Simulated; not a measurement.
Timings for VH12O6: PBE, RPA@PBE and more

VH12O6 has 19 atoms, and is taken here with a charge of +2 and with spin multiplicity 4, which need not be its ground state. A run at the RPA@PBE/def2-TZVP level (303 basis functions) finished in 11 s, on 4 threads of an Intel Xeon 6975P-C (Granite Rapids), building on an earlier run.

Neighbour distances: V–O 2.13 Å, O–H 0.98 Å. Single points, run with an electronic-structure code. Settings: unrestricted; no search from other starts; started from an earlier run. Each one ran with 4 threads of an Intel Xeon 6975P-C (Granite Rapids).

Method     Basis                      Energy (hartree)  Correlation energy (hartree)  Wall time  Notes
PBE-D4     def2-TZVP (303 functions)  −1401.66001       –                             4.6 s      also forces
r²SCAN-D4  def2-TZVP (303 functions)  −1402.13903       –                             7.5 s      also forces
HF         6-31G (105 functions)      −1398.55761       –                             1.1 s
BHLYP-D4   def2-TZVP (303 functions)  −1402.15464       –                             12 s
HSE06-D4   def2-TZVP (303 functions)  −1401.67045       –                             9.5 s
PBE0-D4    def2-TZVP (303 functions)  −1401.70025       –                             9.0 s
MP2        def2-TZVP (303 functions)  −1400.78256       −1.80164                      8.5 s      11 frozen orbitals
RPA@PBE    def2-TZVP (303 functions)  −1401.66499       −2.79441                      11 s       11 frozen orbitals

No ratio to PBE-D4/def2-TZVP is drawn for the higher levels, because of different settings or a start from an earlier run.

The RPA@PBE/def2-TZVP run was launched with:
    dft run in.yaml --threads 4 --pin off --events-out ev --progress --plain --max-ram 9574MiB

Each time is the wall time of a single run on a host shared with other jobs, which makes it rough. The program was a development build of December 2026, and later builds may differ in speed. Results belong to these settings; their convergence is not shown here.
